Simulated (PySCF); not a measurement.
# What CAM-B3LYP and PBE0 cost for C4H9FOSi

C4H9FOSi (SMILES FC[SiH]1CCCO1) has 16 atoms, and is taken here as neutral and with spin multiplicity 1. An NMR calculation at the PBE0/pcSseg-1 level (171 basis functions) took 35 s in PySCF, on 1 thread of an AMD EPYC 7R43 (Zen 3).

Neighbour distances include: Si–O 1.68 Å, Si–C 1.88 to 1.89 Å, C–F 1.38 Å, C–O 1.42 Å. NMR calculations, run with PySCF 2.14.0 (with in-house routines). Settings: pcSseg-1 (171 functions); density fitting. Each run used 1 thread of an AMD EPYC 7R43 (Zen 3).

| Method | Mean C shielding (ppm) | Mean H shielding (ppm) | HOMO–LUMO gap (eV) | Wall time | Notes |
| --- | --- | --- | --- | --- | --- |
| CAM-B3LYP | 136.3 | 28.37 | 10.85 | 40 s |  |
| PBE0 | 138.6 | 28.17 | 8.35 | 35 s | continuum solvent, chloroform; also field gradients |

No ratio is drawn from the two times, since the runs differ in settings.

Each time is the wall time of a single run on a shared host, where other jobs can slow it. Results belong to these settings; their convergence is not shown here.
